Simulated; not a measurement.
# Timings for C4H11Al: BLYP, CCSD(T) and more

C4H11Al (SMILES C[C](C)(C)[AlH2]) has 16 atoms, and is taken here as neutral and with spin multiplicity 1. A run at the CCSD(T)/def2-TZVPP level (320 basis functions) finished in 18 min, on 4 threads of an Arm Neoverse V1.

Neighbour distances: Al–C 1.98 Å, C–C 1.53 Å, Al–H 1.59 Å, C–H 1.09 to 1.10 Å. Single points, computed with an electronic-structure code. Each one ran with 4 threads of an Arm Neoverse V1.

| Method | Basis | Energy (hartree) | Correlation energy (hartree) | HOMO–LUMO gap (eV) | Dipole (D) | Wall time | Notes |
| --- | --- | --- | --- | --- | --- | --- | --- |
| BLYP-D4 | def2-TZVPP (320 functions) | −401.44075 | – | 3.67 | – | 3.2 s |  |
| revPBE-D4 | def2-TZVPP (320 functions) | −401.44910 | – | 3.75 | – | 3.2 s |  |
| B97M-V | def2-TZVPP (320 functions) | −401.47266 | – | 4.06 | – | 13 s |  |
| r²SCAN-D4 | def2-TZVPP (320 functions) | −401.38887 | – | 4.18 | 0.66 | 7.0 s | also forces |
| BHLYP-D4 | def2-TZVPP (320 functions) | −401.42895 | – | 7.47 | – | 4.5 s |  |
| HSE06-D4 | def2-TZVPP (320 functions) | −401.19376 | – | 4.84 | – | 4.9 s |  |
| PBE0-D4 | def2-TZVPP (320 functions) | −401.21134 | – | 5.60 | – | 4.4 s |  |
| B2PLYP | def2-TZVPP (320 functions) | −401.24127 | – | – | – | 8.5 s | 9 frozen orbitals |
| MP2 | cc-pVTZ-DK (308 functions) | −401.25902 | −0.93267 | – | – | 88 s | no frozen orbitals; also forces |
| RPA@PBE | def2-TZVPP (320 functions) | −401.17554 | −1.39264 | – | – | 9.5 s | 9 frozen orbitals |
| CCSD(T) | def2-TZVPP (320 functions) | −400.72745 | −0.89268 | – | – | 18 min | 9 frozen orbitals |

On like hardware and at like settings, B2PLYP/def2-TZVPP took about 2.7 times as long as BLYP-D4/def2-TZVPP, RPA@PBE/def2-TZVPP about 3.0 times and CCSD(T)/def2-TZVPP about 340 times. No ratio to BLYP-D4/def2-TZVPP is drawn for r²SCAN-D4/def2-TZVPP or MP2/cc-pVTZ-DK, since the runs differ in settings.

The CCSD(T)/def2-TZVPP run was launched with `dft run in.yaml --threads 4 --pin off --events-out ev --progress --plain --max-ram 10444MiB`.

Times are wall-clock times, each measured once on a shared host, where other jobs can slow it. The program was a development build of December 2026, and later builds may differ in speed. Unless noted, its times include a search for a lower state from other starts. The results hold for the settings shown, and need not be converged.
